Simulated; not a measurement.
# B2GeNH7: results and run times by method

B2GeNH7 (SMILES [BH2][GeH2][BH]N) has 11 atoms, and is taken here as neutral and with spin multiplicity 1. A geometry optimisation at the PBE0-D4/def2-SVP level (109 basis functions) needed 24 s, on 1 thread of an Intel Xeon 6975P-C (Granite Rapids). Every run below took under a minute.

Neighbour distances at the start include: B–Ge 1.96 to 1.99 Å, B–N 1.60 Å, Ge–H 1.51 to 1.55 Å, N–H 1.01 to 1.06 Å. Geometry optimisations, computed with an electronic-structure code. Settings: def2-SVP (109 functions).
- PBE: 52 s on 2 threads of an Arm Neoverse N1; energy −2184.83004 hartree, dipole 2.89 D
- r²SCAN: 37 s on 2 threads of an Intel Xeon at 2.8 GHz (Skylake/Cascade Lake); energy −2185.23770 hartree, dipole 2.75 D

No ratio is drawn from the two times, since the runs differ in hardware and settings.

Neighbour distances at the start include: B–Ge 2.05 to 2.09 Å, B–N 1.39 Å, Ge–H 1.56 Å, N–H 1.02 Å. Geometry optimisation, computed with an electronic-structure code. Settings: def2-SVP (109 functions). PBE0-D4 took 24 s on 1 thread of an Intel Xeon 6975P-C (Granite Rapids). Result: energy −2184.91824 hartree, dipole 2.69 D.

The PBE0-D4 run was launched with `dft run input.yaml --threads 1 --pin off --max-ram 2560MiB --backend cpu --events-out ev --progress --plain --runs-dir out`.

Each time is the wall time of a single run on a shared host, where other jobs can slow it. The times of the program are those of a development build of December 2026. Unless noted, its times include a search for a lower state from other starts. Results belong to these settings; their convergence is not shown here.
